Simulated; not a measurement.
# LuRh2Pb: results and run times by method

The system is a crystal of composition LuRh2Pb. A relaxation of cell and atoms at the r²SCAN level (4 atoms, 12×12×12 k mesh) took 8.5 min, on 1 thread of an Arm Neoverse V2.

Starting cell: 4 atoms, space group Fm-3m, edges of 4.720 Å, angles of 60°, 18.59 Å³ per atom. Relaxations of cell and atoms, run with an electronic-structure code. Settings: a 12×12×12 k mesh.

| Method | Basis | Relaxed volume (Å³/atom) | Gap (eV) | Net moment (μB) | Wall time | Hardware | Notes |
| --- | --- | --- | --- | --- | --- | --- | --- |
| PBE | PAW, 420 eV | 18.61 | none | – | 31 s | 1 thread, Intel Xeon 6975P-C (Granite Rapids) | no spin polarisation |
| r²SCAN | PAW, 500 eV | 18.13 | none | 0.81 | 8.5 min | 1 thread, Arm Neoverse V2 | spin-polarised; also populations |

No ratio is drawn from the two times, since the runs differ in hardware and settings.

The r²SCAN run was launched with `dft run input.yaml --threads 1 --pin off --max-ram 2560MiB --backend cpu --events-out ev --progress --plain --runs-dir out`.

Each time is the wall time of a single run on a shared host, where other jobs can slow it. The program was a development build of December 2026, and later builds may differ in speed. With spin, its times can include a search for a lower state. Some runs may not have reached the lowest state. The results hold for the settings shown, and need not be converged.
